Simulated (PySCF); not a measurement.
# How long does B3LYP take for C3H5BF2O?

C3H5BF2O (SMILES C=C(OC)B(F)F) has 12 atoms, and is taken here as neutral and with spin multiplicity 1. An NMR calculation at the B3LYP/pcSseg-1 level (144 basis functions) took 11 s in PySCF, on 1 thread of an Arm Neoverse V2. Every run below took under a minute.

Neighbour distances include: C–O 1.35 to 1.40 Å, B–F 1.31 to 1.32 Å, C–C 1.35 Å, B–C 1.56 Å. NMR calculations, run with PySCF 2.14.0 (with in-house routines). Settings: pcSseg-1 (144 functions); density fitting. Hardware for each run: 1 thread of an Arm Neoverse V2.
- BLYP: 14 s; mean C shielding 67.8 ppm, mean H shielding 27.28 ppm, HOMO–LUMO gap 3.98 eV
- PBE: 16 s; mean C shielding 73.1 ppm, mean H shielding 27.08 ppm, HOMO–LUMO gap 3.98 eV
- B3LYP: 11 s; mean C shielding 70.4 ppm, mean H shielding 27.28 ppm, HOMO–LUMO gap 5.68 eV
- B97-2: 11 s; mean C shielding 77.4 ppm, mean H shielding 27.25 ppm, HOMO–LUMO gap 5.84 eV
- ωB97X-D: 13 s; mean C shielding 75.5 ppm, mean H shielding 27.24 ppm, HOMO–LUMO gap 9.81 eV

At the same numerical settings on the same kind of machine, B3LYP took about 0.70 times as long as PBE. A ratio under one can come from fewer iterations or a quieter host.

Each time is the wall time of a single run on a shared host, where other jobs can slow it. The results hold for the settings shown, and need not be converged.
